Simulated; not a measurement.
The cost of calculations on LiAs

LiAs has 2 atoms, and is taken here with a charge of +1 and with spin multiplicity 6, which need not be its ground state. A run at the full CI/6-31G* level (50 basis functions) took 13 s, on 1 thread of an Arm Neoverse V1. Every run below took under a minute.

Neighbour distances: Li–As 2.75 Å. Single points, run with an electronic-structure code. Each run used 1 thread of an Arm Neoverse V1.

Method         Basis                     Energy (hartree)  Correlation energy (hartree)  Wall time  Notes
PBE            cc-pVTZ (73 functions)    −2242.32653       –                             5.5 s      unrestricted
revPBE         cc-pVTZ (73 functions)    −2242.52029       –                             6.0 s      unrestricted
r²SCAN         cc-pVTZ (73 functions)    −2242.69419       –                             18 s       unrestricted; also forces
HF             cc-pVTZ (73 functions)    −2241.11600       –                             1.1 s      unrestricted
B3LYP          cc-pVTZ (73 functions)    −2242.72712       –                             2.7 s      unrestricted
HSE06          cc-pVTZ (73 functions)    −2242.41419       –                             2.4 s      unrestricted
PBE0           cc-pVTZ (73 functions)    −2242.41209       –                             2.8 s      unrestricted; also forces
B2PLYP         cc-pVTZ (73 functions)    −2242.27407       –                             4.3 s      15 frozen orbitals; unrestricted
MP2            def2-SVPD (50 functions)  −2240.80269       −0.01859                      1.5 s      15 frozen orbitals; restricted open-shell; also forces
RPA@PBE        cc-pVTZ (73 functions)    −2241.20529       −0.10266                      12 s       15 frozen orbitals; unrestricted
MRCISD+Q(5,8)  def2-SVP (41 functions)   −2240.80580       –                             2.8 s      frozen core; restricted open-shell
BCCD           cc-pVTZ (73 functions)    −2241.14628       −0.03026                      3.2 s      15 frozen orbitals; unrestricted
CCSD(T)        cc-pVTZ (73 functions)    −2241.14674       −0.03072                      6.5 s      15 frozen orbitals; unrestricted; also forces
CCSDT(Q)       cc-pVTZ (73 functions)    −2241.14688       −0.03086                      17 s       15 frozen orbitals; unrestricted
full CI        6-31G* (50 functions)     −2240.80217       –                             13 s       15 frozen orbitals; restricted open-shell; no search from other starts; also forces

No ratio to PBE/cc-pVTZ is drawn for the higher levels, because of different settings or searches for a lower state. CCSDT(Q)/cc-pVTZ lies 0.14 millihartree below CCSD(T)/cc-pVTZ.

The full CI/6-31G* run was launched with:
    dft run in.yaml --threads 1 --pin off --events-out ev --progress --plain --max-ram 2393MiB

Each time is the wall time of a single run on a shared host, where other jobs can slow it. The program was a development build of December 2026, and later builds may differ in speed. Unless noted, its times include a search for a lower state from other starts. Results belong to these settings; their convergence is not shown here.
